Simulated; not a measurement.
The cost of calculations on GaGeTe

The system is a crystal of composition GaGeTe. A run at the G₀W₀@HSE06 level (6 atoms, 4×4×4 k mesh) needed 2.1 min, on one NVIDIA H100 GPU and 2 threads of an AMD EPYC 7R13 (Zen 3). Every run below took under five minutes.

Cell: 6 atoms, space group R-3m, edges of 12.233 Å, angles of 19.2°, 28.73 Å³ per atom. Single points, run with an electronic-structure code. Settings: no spin polarisation.

Method      Basis        k mesh  Gap (eV)  Pressure (GPa)  Largest force (eV/Å)  Wall time  Hardware                                            Notes
PBE         PAW, 420 eV  6×6×6   0.28      1.8             0.209                 16 s       1 thread, Arm Neoverse V1                           also forces and stress
r²SCAN      PAW, 500 eV  6×6×6   0.60      −0.1            0.016                 9.8 s      4 threads, Arm Neoverse V1                          also forces and stress
HSE06       PAW, 420 eV  6×6×6   0.95      0.2             0.074                 3.3 min    1 × NVIDIA H100 + 2 threads, AMD EPYC 7R13 (Zen 3)  also forces, stress and bands on a path
PBE0        PAW, 420 eV  6×6×6   1.52      0.0             0.071                 3.7 min    1 × NVIDIA H100 + 2 threads, AMD EPYC 7R13 (Zen 3)  also forces, stress and bands on a path
G₀W₀@HSE06  PAW, 420 eV  4×4×4   1.29      –               –                     2.1 min    1 × NVIDIA H100 + 2 threads, AMD EPYC 7R13 (Zen 3)  391 empty bands; screening to 100 eV; contour deformation

No ratio to PBE is drawn for the higher levels, since the runs differ in hardware and settings. The gap is 0.67 eV wider with HSE06 than with PBE. The 1.29 eV of G₀W₀@HSE06 is a quasiparticle gap; its starting point has 0.97 eV.

The starting cell is the same as above. Relaxations of cell and atoms, run with an electronic-structure code. Settings: an 8×8×8 k mesh; no spin polarisation.

Method  Basis        Relaxed volume (Å³/atom)  Gap (eV)  Wall time  Hardware
PBE     PAW, 420 eV  30.53                     0.27      60 s       2 threads, Intel Xeon 6975P-C (Granite Rapids)
r²SCAN  PAW, 500 eV  28.69                     0.60      1.7 min    2 threads, AMD EPYC 7R13 (Zen 3)

No cost ratio is given, since the runs differ in hardware and settings.

The r²SCAN (relaxation) run was launched with:
    dft run input.yaml --threads 2 --pin off --max-ram 5632MiB --backend cpu --events-out ev --progress --plain --runs-dir out

Each time is the wall time of a single run on a host shared with other jobs, which makes it rough. Other jobs may have used the GPU too. The program was a development build of December 2026, and later builds may differ in speed. Gaps are read on the k mesh, which can miss the band edges. Results belong to these settings; their convergence is not shown here.
